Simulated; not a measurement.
# How long does CCSD(T) take for CH7ClFNOSi2?

CH7ClFNOSi2 (SMILES CN([SiH2]Cl)[SiH](O)F) has 14 atoms, and is taken here as neutral and with spin multiplicity 1. A run at the CCSD(T)/def2-TZVPP level (348 basis functions) took 23 s, on one NVIDIA H100 GPU and 2 threads of an AMD EPYC 7R13 (Zen 3). Every run below took under a minute.

Neighbour distances include: Si–Cl 2.08 Å, Si–F 1.59 Å, Si–O 1.63 Å, Si–N 1.71 to 1.72 Å. Single points, computed with an electronic-structure code. Each one ran with one NVIDIA H100 GPU and 2 threads of an AMD EPYC 7R13 (Zen 3).

| Method | Basis | Energy (hartree) | Correlation energy (hartree) | HOMO–LUMO gap (eV) | Dipole (D) | Wall time | Notes |
| --- | --- | --- | --- | --- | --- | --- | --- |
| PBE-D4 | def2-TZVPP (348 functions) | −1310.92213 | – | 5.90 | 2.22 | 6.0 s | also forces |
| r²SCAN-D4 | def2-TZVPP (348 functions) | −1311.49500 | – | 6.59 | 2.28 | 8.5 s | also forces |
| B3LYP-D4 | def2-TZVPP (348 functions) | −1311.78612 | – | 7.69 | 2.35 | 8.5 s | also forces |
| PBE0-D4 | def2-TZVPP (348 functions) | −1311.02986 | – | 8.16 | – | 6.5 s |  |
| ωB97X-V | def2-TZVPP (348 functions) | −1311.45988 | – | 12.60 | – | 9.0 s |  |
| B2PLYP | def2-TZVPP (348 functions) | −1311.15628 | – | – | – | 7.5 s | 19 frozen orbitals |
| MP2 | def2-QZVPP (648 functions) | −1309.90975 | −1.40953 | – | – | 14 s | 19 frozen orbitals |
| CCSD(T) | def2-TZVPP (348 functions) | −1309.86024 | −1.40503 | – | – | 23 s | 19 frozen orbitals |

No ratio to PBE-D4/def2-TZVPP is drawn for the higher levels, because of different settings or a GPU on a shared host.

The CCSD(T)/def2-TZVPP run was launched with `dft run in.yaml --threads 2 --pin off --events-out ev --progress --plain --max-ram 32768MiB --backend cuda --devices 0, --max-vram 18GiB`.

Times are wall-clock times, each measured once on a shared host, where other jobs can slow it. Other jobs may have used the GPU too. The program was a development build of December 2026, and later builds may differ in speed. Unless noted, its times include a search for a lower state from other starts. Results belong to these settings; their convergence is not shown here.
